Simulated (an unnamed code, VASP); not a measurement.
# What r²SCAN cost for HF

The system is a crystal of composition HF. A relaxation of cell and atoms at the r²SCAN+rVV10 level (2 atoms, 10×10×10 k mesh) needed 2.0 s in the unnamed code, on 2 threads of an AMD EPYC 7R43 (Zen 3).

Starting cell: 2 atoms, space group Pm-3m, edges of 2.278 Å, angles of 90°, 5.91 Å³ per atom. Relaxation of cell and atoms, run with the unnamed code. Settings: plane waves to 500 eV with PAW; a 10×10×10 k mesh; no spin polarisation. r²SCAN+rVV10 took 2.0 s on 2 threads of an AMD EPYC 7R43 (Zen 3). Result: relaxed volume 5.94 Å³/atom, no gap.

The cell is the same as at the start above. Single point, run with VASP 6.6.1. Settings: plane waves to 600 eV with PAW (F, H); an 8×8×8 k mesh; no spin polarisation; PBEsol. Result: no gap, pressure −0.6 GPa.

The r²SCAN+rVV10 run was launched with `dft run input.yaml --threads 2 --pin off --max-ram 2211MiB --backend cpu --events-out ev --progress --plain --runs-dir out`.

Each time is the wall time of a single run on a shared host, where other jobs can slow it. The unnamed code was a development build of December 2026, and later builds may differ in speed. Results belong to these settings; their convergence is not shown here.
